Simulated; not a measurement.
# The cost of calculations on Si2H2BrClF

Si2H2BrClF (SMILES F[SiH2][Si+](Cl)Br) has 7 atoms, and is taken here with a charge of +1 and with spin multiplicity 3, which need not be its ground state. A run at the PBE0/def2-TZVPD level (247 basis functions) needed 50 s, on 2 threads of an Intel Xeon Platinum 8375C (Ice Lake). Every run below took under a minute.

Neighbour distances include: Si–Br 2.14 Å, Si–Cl 2.00 Å, Si–Si 2.40 Å, Si–F 1.61 Å. Single point, run with an electronic-structure code. Settings: def2-TZVPD (247 functions); unrestricted. PBE0 took 50 s on 2 threads of an Intel Xeon Platinum 8375C (Ice Lake). Result: energy −3713.39426 hartree.

Another geometry was used too. Neighbour distances include: Si–Br 2.19 Å, Si–Cl 1.95 Å, Si–Si 2.39 Å, Si–F 1.59 Å. Single point, run with an electronic-structure code. Settings: def2-SVP (110 functions); unrestricted; no search from other starts. r²SCAN-D4 took 3.6 s on 2 threads of an Intel Xeon Platinum 8375C (Ice Lake). Result: energy −3713.24271 hartree.

The PBE0/def2-TZVPD run was launched with `dft run input.yaml --threads 2 --pin off --max-ram 4350MiB --events-out events.jsonl --progress --plain --runs-dir runs`.

Each time is the wall time of a single run on a host shared with other jobs, which makes it rough. The times of the program are those of a development build of December 2026. Unless noted, its times include a search for a lower state from other starts. Results belong to these settings; their convergence is not shown here.
